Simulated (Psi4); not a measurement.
# Timings for CH4BS: HF, CCSD and more

CH4BS (SMILES [BH]SC) has 7 atoms, and is taken here as neutral and with spin multiplicity 4, which need not be its ground state. A run at the CCSD/def2-SVPD level (99 basis functions) took 94 s in Psi4, on 1 thread of an Intel Xeon Platinum 8488C (Sapphire Rapids). Every run below took under five minutes.

Neighbour distances: C–S 1.87 Å, B–S 1.70 Å, C–H 1.08 Å, B–H 1.16 Å. Single points, run with Psi4 1.11. Settings: unrestricted.
- HF (3-21G, 39 functions; also forces): 1.7 s on 1 thread of an Intel Xeon 6975P-C (Granite Rapids); energy −459.86683 hartree, dipole 5.09 D
- B3LYP (6-31G*, 57 functions; Cartesian functions; also forces): 15 s on 1 thread of an Intel Xeon 6975P-C (Granite Rapids); energy −463.31911 hartree, dipole 4.17 D
- HSE06 (def2-SVPD, 99 functions): 38 s on 1 thread of an Intel Xeon 6975P-C (Granite Rapids); energy −462.95934 hartree, dipole 4.13 D
- CCSD (def2-SVPD, 99 functions; 7 frozen orbitals): 94 s on 1 thread of an Intel Xeon Platinum 8488C (Sapphire Rapids); energy −462.42925 hartree, correlation energy −0.37914 hartree

No ratio to HF/3-21G is drawn for B3LYP/6-31G*, HSE06/def2-SVPD or CCSD/def2-SVPD, since the runs differ in hardware or settings.

The CCSD/def2-SVPD run was launched with `python calc.py`.

Each time is the wall time of a single run on a host shared with other jobs, which makes it rough. The results hold for the settings shown, and need not be converged.
